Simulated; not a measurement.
# The cost of calculations on SiH4O4

SiH4O4 has 9 atoms, and is taken here as neutral and with spin multiplicity 3, which need not be its ground state. A run at the PBE0-D4/def2-TZVP level (185 basis functions) finished in 2.1 s, on 4 threads of an Intel Xeon Platinum 8581C (Emerald Rapids).

Neighbour distances: Si–O 1.67 to 2.08 Å, O–O 1.59 Å, Si–H 1.47 Å, O–H 0.97 Å. Single points, computed with an electronic-structure code. Settings: def2-TZVP (185 functions); unrestricted; no search from other starts. Hardware for each run: 4 threads of an Intel Xeon Platinum 8581C (Emerald Rapids).
- PBE-D4 (started from an earlier run): 1.5 s; energy −592.40730 hartree
- r²SCAN-D4 (started from an earlier run): 2.6 s; energy −592.69635 hartree
- PBE0-D4: 2.1 s; energy −592.41779 hartree

No ratio to PBE-D4 is drawn for r²SCAN-D4 or PBE0-D4, because of different settings or a start from an earlier run.

The PBE0-D4 run was launched with `dft run in.yaml --threads 4 --pin off --events-out ev --progress --plain --max-ram 3916MiB`.

Each time is the wall time of a single run on a shared host, where other jobs can slow it. The program was a development build of December 2026, and later builds may differ in speed. The results hold for the settings shown, and need not be converged.
